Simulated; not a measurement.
# Timings for Al16NO22: PBE, HSE06 and more

The system is a supercell of composition Al16NO22 with a charge of −1 per cell. A run at the HSE06 level (39 atoms, 1×1×1 shifted k mesh) finished in 20 s, on 8 threads of an Arm Neoverse V1, building on an earlier run. Every run below took under a minute.

Cell: 39 atoms, edges of 5.181, 10.361 and 10.361 Å, angles of 55.3°, 8.98 Å³ per atom. Single points with forces, run with an electronic-structure code. Settings: a 1×1×1 shifted k mesh; no spin polarisation. Hardware for each run: 8 threads of an Arm Neoverse V1.

| Method | Basis | Gap (eV) | Largest force (eV/Å) | Wall time | Notes |
| --- | --- | --- | --- | --- | --- |
| PBE | PAW (an earlier set), 550 eV | 4.22 | 0.021 | 2.9 s |  |
| r²SCAN | PAW (an earlier set), 500 eV | 4.77 | 0.205 | 4.2 s |  |
| HSE06 | PAW (an earlier set), 420 eV | 5.48 | 0.237 | 20 s | started from an earlier run; also populations and analysis of states |

No ratio to PBE is drawn for r²SCAN or HSE06, since the runs differ in settings. At one k point in this cell, the results of HSE06 may be off.

The HSE06 run was launched with `dft run input.yaml --threads 8 --pin off --max-ram 18841MiB --backend cpu --events-out ev --progress --plain --runs-dir out`.

Times are wall-clock times, each measured once on a shared host, where other jobs can slow it. The times of the program are those of a development build of December 2026. Gaps lie between the cell's highest filled and lowest empty level on the k mesh. The 1×1×1 mesh is coarse, and a denser one would cost more. The results hold for the settings shown, and need not be converged.
